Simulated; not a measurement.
# How long does r²SCAN take for CH4B2S?

CH4B2S (SMILES B=CBS) has 8 atoms, and is taken here as neutral and with spin multiplicity 1. A run at the r²SCAN-D4/def2-SVP level (80 basis functions) finished in 2.4 s, on 2 threads of an Intel Xeon at 2.5 GHz (Skylake/Cascade Lake).

Neighbour distances include: B–S 1.80 Å, B–C 1.39 to 1.53 Å, S–H 1.33 Å, C–H 1.08 Å. Single points, run with an electronic-structure code. Hardware for each run: 2 threads of an Intel Xeon at 2.5 GHz (Skylake/Cascade Lake).
- r²SCAN-D4 (def2-SVP, 80 functions; no search from other starts): 2.4 s; energy −488.09006 hartree, HOMO–LUMO gap 3.68 eV
- HF (STO-3G, 28 functions): 0.50 s; energy −481.59901 hartree

No cost ratio is given, since the runs differ in settings.

The r²SCAN-D4/def2-SVP run was launched with `dft run input.yaml --threads 2 --pin off --max-ram 4350MiB --events-out events.jsonl --progress --plain --runs-dir runs`.

Each time is the wall time of a single run on a host shared with other jobs, which makes it rough. The program was a development build of December 2026, and later builds may differ in speed. Unless noted, its times include a search for a lower state from other starts. The results hold for the settings shown, and need not be converged.
